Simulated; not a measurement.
How long does HSE06 take for Si4PH12O4?

The system is Si4PH12O4 in a periodic box with a charge of +1 per cell. A run at the HSE06 level (21 atoms, 1×1×1 k mesh) took 82 s, on 8 threads of an AMD EPYC (Zen 3). Every run below took under five minutes.

Cell: 21 atoms, edges of 15.000 Å, angles of 90°. Single points with forces, computed with an electronic-structure code. Settings: a 1×1×1 k mesh; no spin polarisation. Hardware for each run: 8 threads of an AMD EPYC (Zen 3).

Method  Basis        Gap (eV)  Largest force (eV/Å)  Wall time
LDA     PAW, 420 eV  5.05      4.827                 9.8 s
PBE     PAW, 420 eV  5.27      4.621                 12 s
r²SCAN  PAW, 500 eV  6.02      4.961                 72 s
HSE06   PAW, 420 eV  6.95      5.161                 82 s

With matching settings and hardware, HSE06 took about 6.7 times as long as PBE. No ratio to PBE is drawn for r²SCAN, since the runs differ in settings. From PBE to HSE06 the gap goes from 5.27 to 6.95 eV. The forces show that the atoms are well away from equilibrium.

The HSE06 run was launched with:
    dft run input.yaml --threads 8 --pin off --max-ram 32768MiB --backend cpu --events-out ev --progress --plain --runs-dir out

Times are wall-clock times, each measured once on a host shared with other jobs, which makes it rough. The times of the program are those of a development build of December 2026. Gaps lie between the cell's highest filled and lowest empty level on the k mesh. The results hold for the settings shown, and need not be converged.
